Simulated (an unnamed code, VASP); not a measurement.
# Timings for HgTe: LDA and more

The system is a crystal of composition HgTe. A run at the r²SCAN level (6 atoms, 8×8×4 k mesh) finished in the unnamed code.

Starting cell: 6 atoms, space group P3_221, edges of 4.429, 4.429 and 10.140 Å, angles of 90°, 90° and 120°, 28.71 Å³ per atom. Relaxations of cell and atoms, run with VASP 6.6.1. Settings: plane waves to 500 eV with PAW (Hg, Te); a 9×9×4 k mesh; no spin polarisation.
- LDA: 16 min with 1 MPI rank on an AMD EPYC (Zen 5); relaxed volume 28.72 Å³/atom, gap 0.34 eV
- PBEsol: 29 min with 1 MPI rank on an Intel Xeon (Emerald Rapids); relaxed volume 29.92 Å³/atom, gap 0.31 eV

No ratio is drawn from the two times, since the runs differ in hardware.

Another cell: 6 atoms, space group P3_221, edges of 4.663, 4.663 and 10.408 Å, angles of 90°, 90° and 120°, 32.66 Å³ per atom. Single point with forces, stress, populations and field gradients, computed with the unnamed code. Settings: plane waves to 500 eV with PAW; an 8×8×4 k mesh; no spin polarisation; r²SCAN. Result: gap 0.71 eV, pressure −0.8 GPa, largest force 0.168 eV/Å.

The r²SCAN run was launched with `dft run input.yaml --threads 1 --pin off --max-ram 3072MiB --backend cpu --events-out ev --progress --plain --runs-dir out`.

Each time is the wall time of a single run on a host shared with other jobs, which makes it rough. Gaps are read on the k mesh, which can miss the band edges. Results belong to these settings; their convergence is not shown here.
